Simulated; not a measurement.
# Timings for CH3ClGaK: HF and r²SCAN

CH3ClGaK has 7 atoms, and is taken here as neutral and with spin multiplicity 1. A run at the r²SCAN-D4/def2-SVP level (103 basis functions) finished in 3.9 s, on 2 threads of an Arm Neoverse V2. Every run below took under ten seconds.

Neighbour distances include: K–Ga 2.75 Å, Ga–Cl 1.45 Å, Ga–C 1.33 Å, K–Cl 2.31 Å. Single points, run with an electronic-structure code. Hardware for each run: 2 threads of an Arm Neoverse V2.
- r²SCAN-D4 (def2-SVP, 103 functions; no search from other starts): 3.9 s; energy −3022.52287 hartree
- HF (STO-3G, 48 functions): 1.1 s; energy −2986.00626 hartree

No ratio is drawn from the two times, since the runs differ in settings.

The r²SCAN-D4/def2-SVP run was launched with `dft run input.yaml --threads 2 --pin off --max-ram 4350MiB --events-out events.jsonl --progress --plain --runs-dir runs`.

Times are wall-clock times, each measured once on a host shared with other jobs, which makes it rough. The times of the program are those of a development build of December 2026. Unless noted, its times include a search for a lower state from other starts. The results hold for the settings shown, and need not be converged.
